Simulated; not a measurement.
# Timings for RbSb2: PBE and r²SCAN

The system is a crystal of composition RbSb2. A relaxation of cell and atoms at the r²SCAN level (6 atoms, 4×4×2 k mesh) needed 1.8 min, on 1 thread of a virtual AMD Turin (Zen 5).

Starting cell: 6 atoms, space group P4/nmm, edges of 5.402, 5.402 and 8.242 Å, angles of 90°, 40.08 Å³ per atom. Relaxations of cell and atoms, run with an electronic-structure code. Settings: a 4×4×2 k mesh; no spin polarisation.
- PBE (plane waves to 420 eV with PAW): 94 s on 1 thread of an Intel Xeon Platinum 8488C (Sapphire Rapids); relaxed volume 41.87 Å³/atom, no gap
- r²SCAN (plane waves to 500 eV with PAW): 1.8 min on 1 thread of a virtual AMD Turin (Zen 5); relaxed volume 41.56 Å³/atom, no gap

No cost ratio is given, since the runs differ in hardware and settings.

The r²SCAN run was launched with `dft run input.yaml --threads 1 --pin off --max-ram 3072MiB --backend cpu --events-out ev --progress --plain --runs-dir out`.

Times are wall-clock times, each measured once on a shared host, where other jobs can slow it. The program was a development build of December 2026, and later builds may differ in speed. Results belong to these settings; their convergence is not shown here.
